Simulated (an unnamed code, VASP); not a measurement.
# How long does r²SCAN take for H2SeO3?

The system is a crystal of composition H2SeO3. A relaxation of cell and atoms at the r²SCAN+rVV10 level (6 atoms, 10×10×10 k mesh) took 92 s in the unnamed code, on 2 threads of an Arm Neoverse V2.

Starting cell: 6 atoms, space group Immm, edges of 5.982 Å, angles of 149.7°, 143.7° and 48°, 10.63 Å³ per atom. Relaxation of cell and atoms, computed with the unnamed code. Settings: plane waves to 500 eV with PAW; a 10×10×10 k mesh; no spin polarisation. r²SCAN+rVV10 took 92 s on 2 threads of an Arm Neoverse V2. Result: relaxed volume 10.15 Å³/atom, no gap.

The cell is the same as at the start above. Single point with forces and stress, run with VASP 6.6.1. Settings: plane waves to 600 eV with PAW (H, O, Se); an 8×8×8 k mesh; no spin polarisation; PBEsol. Result: no gap, pressure 0.1 GPa, largest force 0.080 eV/Å.

The r²SCAN+rVV10 run was launched with `dft run input.yaml --threads 2 --pin off --max-ram 2211MiB --backend cpu --events-out ev --progress --plain --runs-dir out`.

Each time is the wall time of a single run on a host shared with other jobs, which makes it rough. The unnamed code was a development build of December 2026, and later builds may differ in speed. Results belong to these settings; their convergence is not shown here.
